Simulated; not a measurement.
Timings for B3N3H5SBr: r²SCAN, CCSD(T) and more

B3N3H5SBr (SMILES SB1NBNB(Br)N1) has 13 atoms, and is taken here as neutral and with spin multiplicity 1. A run at the CCSD(T)/def2-SVP level (159 basis functions) needed 2.8 min, on 2 threads of an Intel Xeon at 2.5 GHz (Skylake/Cascade Lake). Every run below took under five minutes.

Neighbour distances include: B–Br 1.94 Å, B–S 1.83 Å, B–N 1.42 to 1.43 Å, S–H 1.35 Å. Single points, computed with an electronic-structure code. Each one ran with 2 threads of an Intel Xeon at 2.5 GHz (Skylake/Cascade Lake).

Method   Basis                       Energy (hartree)  Correlation energy (hartree)  Wall time  Notes
MP2      def2-TZVPP (346 functions)  −3212.05663       −1.34303                      49 s       20 frozen orbitals
CCSD(T)  def2-SVP (159 functions)    −3211.17018       −1.17378                      2.8 min    20 frozen orbitals

No cost ratio is given, since the runs differ in settings.

Another geometry was used too. Neighbour distances include: B–Br 1.89 Å, B–S 1.81 Å, B–N 1.41 to 1.42 Å, S–H 1.33 Å. Single point, computed with an electronic-structure code. Settings: def2-SVP (159 functions); no search from other starts. r²SCAN-D4 took 7.2 s on 2 threads of an Intel Xeon at 2.5 GHz (Skylake/Cascade Lake). Result: energy −3213.72031 hartree, HOMO–LUMO gap 6.04 eV.

The CCSD(T)/def2-SVP run was launched with:
    dft run input.yaml --threads 2 --pin off --max-ram 5220MiB --events-out events.jsonl --progress --plain --runs-dir runs

Times are wall-clock times, each measured once on a host shared with other jobs, which makes it rough. The program was a development build of December 2026, and later builds may differ in speed. Unless noted, its times include a search for a lower state from other starts. The results hold for the settings shown, and need not be converged.
